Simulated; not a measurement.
# BSiH4SeF: results and run times by method

BSiH4SeF (SMILES B[Se][SiH2]F) has 8 atoms, and is taken here as neutral and with spin multiplicity 1. A run at the CCSD(T)/def2-TZVPP level (208 basis functions) finished in 29 s, on 4 threads of an Intel Xeon Platinum 8581C (Emerald Rapids).

Neighbour distances include: Si–Se 2.28 Å, B–Se 1.92 Å, Si–F 1.60 Å, Si–H 1.48 Å. Single points, run with an electronic-structure code. Hardware for each run: 4 threads of an Intel Xeon Platinum 8581C (Emerald Rapids).

| Method | Basis | Energy (hartree) | Correlation energy (hartree) | HOMO–LUMO gap (eV) | Dipole (D) | Wall time | Notes |
| --- | --- | --- | --- | --- | --- | --- | --- |
| PBE-D4 | def2-TZVPP (208 functions) | −2817.64583 | – | 4.40 | 1.05 | 0.95 s | also forces |
| r²SCAN-D4 | def2-TZVPP (208 functions) | −2818.20237 | – | 4.94 | 1.06 | 1.6 s | also forces |
| B3LYP-D4 | def2-TZVPP (208 functions) | −2818.37383 | – | 5.93 | 1.12 | 1.9 s | also forces |
| PBE0-D4 | def2-TZVPP (208 functions) | −2817.76155 | – | 6.36 | – | 1.2 s |  |
| ωB97X-V | def2-TZVPP (208 functions) | −2817.99193 | – | 10.71 | – | 2.8 s |  |
| B2PLYP | def2-TZVPP (208 functions) | −2817.71949 | – | – | – | 2.1 s | 16 frozen orbitals |
| MP2 | def2-QZVPP (393 functions) | −2816.54712 | −1.09061 | – | – | 9.0 s | 16 frozen orbitals |
| CCSD(T) | def2-TZVPP (208 functions) | −2816.19876 | −0.80477 | – | – | 29 s | 16 frozen orbitals |

With matching settings and hardware, B2PLYP/def2-TZVPP took about 1.7 times as long as PBE0-D4/def2-TZVPP, and CCSD(T)/def2-TZVPP about 24 times. No ratio to PBE0-D4/def2-TZVPP is drawn for MP2/def2-QZVPP, since the runs differ in settings.

The CCSD(T)/def2-TZVPP run was launched with `dft run in.yaml --threads 4 --pin off --events-out ev --progress --plain --max-ram 10444MiB`.

Times are wall-clock times, each measured once on a shared host, where other jobs can slow it. The times of the program are those of a development build of December 2026. Unless noted, its times include a search for a lower state from other starts. The results hold for the settings shown, and need not be converged.
